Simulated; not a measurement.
# What PBE and r²SCAN cost for TiWMn2

The system is a crystal of composition TiWMn2. A relaxation of cell and atoms at the r²SCAN level (4 atoms, 14×14×14 k mesh) needed 3.5 min, on 1 thread of an Arm Neoverse N1. Every run below took under five minutes.

Starting cell: 4 atoms, space group Fm-3m, edges of 4.214 Å, angles of 60°, 13.23 Å³ per atom. Relaxations of cell and atoms, run with an electronic-structure code. Settings: a 14×14×14 k mesh; no spin polarisation.
- PBE (plane waves to 420 eV with PAW): 34 s on 1 thread of an Arm Neoverse V1; relaxed volume 13.22 Å³/atom, no gap
- r²SCAN (plane waves to 500 eV with PAW): 3.5 min on 1 thread of an Arm Neoverse N1; relaxed volume 13.02 Å³/atom, no gap

No cost ratio is given, since the runs differ in hardware and settings.

The r²SCAN run was launched with `dft run input.yaml --threads 1 --pin off --max-ram 2560MiB --backend cpu --events-out ev --progress --plain --runs-dir out`.

Each time is the wall time of a single run on a shared host, where other jobs can slow it. The times of the program are those of a development build of December 2026. The results hold for the settings shown, and need not be converged.
